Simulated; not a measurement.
# The cost of calculations on C2H4BLi

C2H4BLi has 8 atoms, and is taken here with a charge of +1 and with spin multiplicity 2. A run at the r²SCAN-D4/def2-SVP level (71 basis functions) took 2.0 s, on 2 threads of an Arm Neoverse V1. Every run below took under ten seconds.

Neighbour distances include: C–C 1.47 Å, B–C 1.47 to 1.63 Å, Li–C 2.09 Å, C–H 1.08 to 1.09 Å. Single points, computed with an electronic-structure code. Settings: unrestricted. Hardware for each run: 2 threads of an Arm Neoverse V1.

| Method | Basis | Energy (hartree) | Wall time | Notes |
| --- | --- | --- | --- | --- |
| r²SCAN-D4 | def2-SVP (71 functions) | −110.51287 | 2.0 s | no search from other starts |
| HF | STO-3G (24 functions) | −108.56568 | 0.12 s |  |

No ratio is drawn from the two times, since the runs differ in settings.

The r²SCAN-D4/def2-SVP run was launched with `dft run input.yaml --threads 2 --pin off --max-ram 4350MiB --events-out events.jsonl --progress --plain --runs-dir runs`.

Times are wall-clock times, each measured once on a host shared with other jobs, which makes it rough. The times of the program are those of a development build of December 2026. Unless noted, its times include a search for a lower state from other starts. Results belong to these settings; their convergence is not shown here.
